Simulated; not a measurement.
# The cost of calculations on Bi2Te3

The system is a sheet of composition Bi2Te3. A run at the HSE06 level (5 atoms, 6×6×1 k mesh) finished in 65 s, on 4 threads of an Intel Xeon Platinum 8375C (Ice Lake). Every run below took under five minutes.

Cell: 5 atoms, edges of 4.355, 4.355 and 23.569 Å, angles of 90°, 90° and 120°. Single points, computed with an electronic-structure code. Settings: plane waves to 420 eV with PAW (an earlier set); no spin polarisation. Hardware for each run: 4 threads of an Intel Xeon Platinum 8375C (Ice Lake).

| Method | k mesh | Gap (eV) | Largest force (eV/Å) | Wall time | Notes |
| --- | --- | --- | --- | --- | --- |
| PBE | 12×12×1 | 1.07 | 0.117 | 7.5 s | also forces |
| HSE06 | 6×6×1 | 1.57 | – | 65 s | also fields on a grid |
| PBE0 | 6×6×1 | 2.14 | – | 65 s | also fields on a grid |

No ratio to PBE is drawn for HSE06 or PBE0, since the runs differ in settings.

The HSE06 run was launched with `dft run input.yaml --threads 4 --pin off --max-ram 11264MiB --backend cpu --events-out ev --progress --plain --runs-dir out`.

Each time is the wall time of a single run on a host shared with other jobs, which makes it rough. The times of the program are those of a development build of December 2026. Gaps are read on the k mesh, which can miss the band edges. The results hold for the settings shown, and need not be converged.
